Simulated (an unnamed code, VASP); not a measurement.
# The cost of calculations on Ti6Ga11N6O15

The system is an interface cell of composition Ti6Ga11N6O15. A relaxation of the atoms at the r²SCAN+rVV10 level (38 atoms, 9×9×1 k mesh) needed 44 s in the unnamed code, on one NVIDIA H100 GPU and 4 threads of an AMD EPYC 7R13 (Zen 3).

Starting cell: 38 atoms, edges of 4.975, 4.975 and 29.716 Å, angles of 90°, 90° and 120°. Relaxation of the atoms, run with the unnamed code. Settings: plane waves to 500 eV with PAW (an earlier set); a 9×9×1 k mesh; no spin polarisation. r²SCAN+rVV10 took 44 s on one NVIDIA H100 GPU and 4 threads of an AMD EPYC 7R13 (Zen 3). Result: no gap.

Another structure of this composition: 38 atoms, edges of 4.998, 4.998 and 29.748 Å, angles of 90°, 90° and 120°. Single point with forces and stress, computed with VASP 6.6.1. Settings: plane waves to 520 eV with PAW (Ga_d, N, O, Ti_sv); a 6×6×1 k mesh; no spin polarisation; PBEsol. Result: no gap, largest force 0.126 eV/Å.

Each time is the wall time of a single run on a host shared with other jobs, which makes it rough. Other jobs may have used the GPU too. The times of the unnamed code are those of a development build of December 2026. The results hold for the settings shown, and need not be converged.
